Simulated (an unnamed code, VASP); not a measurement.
# Timings for PbSiS3: r²SCAN

The system is a crystal of composition PbSiS3. A relaxation of cell and atoms at the r²SCAN+rVV10 level (5 atoms, 6×6×6 k mesh) finished in 7.8 min in VASP, with 1 MPI rank on an AMD EPYC (Zen 3).

Starting cell: 5 atoms, space group Pm-3m, edges of 4.585 Å, angles of 90°, 19.28 Å³ per atom. Relaxation of cell and atoms, computed with VASP 6.6.1. Settings: plane waves to 550 eV with PAW (Pb_d, S, Si); a 6×6×6 k mesh; no spin polarisation. r²SCAN+rVV10 took 7.8 min with 1 MPI rank on an AMD EPYC (Zen 3). Result: relaxed volume 19.60 Å³/atom, no gap.

The time of r²SCAN+rVV10 includes a first relaxation with PBE, which took 60 s.

Starting cell: 20 atoms, space group P1, edges of 6.449, 6.578 and 9.102 Å, angles of 90°, 88.5° and 90.4°, 19.30 Å³ per atom. Relaxation of cell and atoms, run with the unnamed code. Settings: plane waves to 420 eV with PAW; a 4×4×2 k mesh; no spin polarisation; PBEsol. Result: relaxed volume 26.15 Å³/atom, gap 2.11 eV.

Each step of the r²SCAN+rVV10 run was launched with `mpirun -np 1 vasp_std > vasp.out`.

Times are wall-clock times, each measured once on a host shared with other jobs, which makes it rough. Gaps are read on the k mesh, which can miss the band edges. The results hold for the settings shown, and need not be converged.
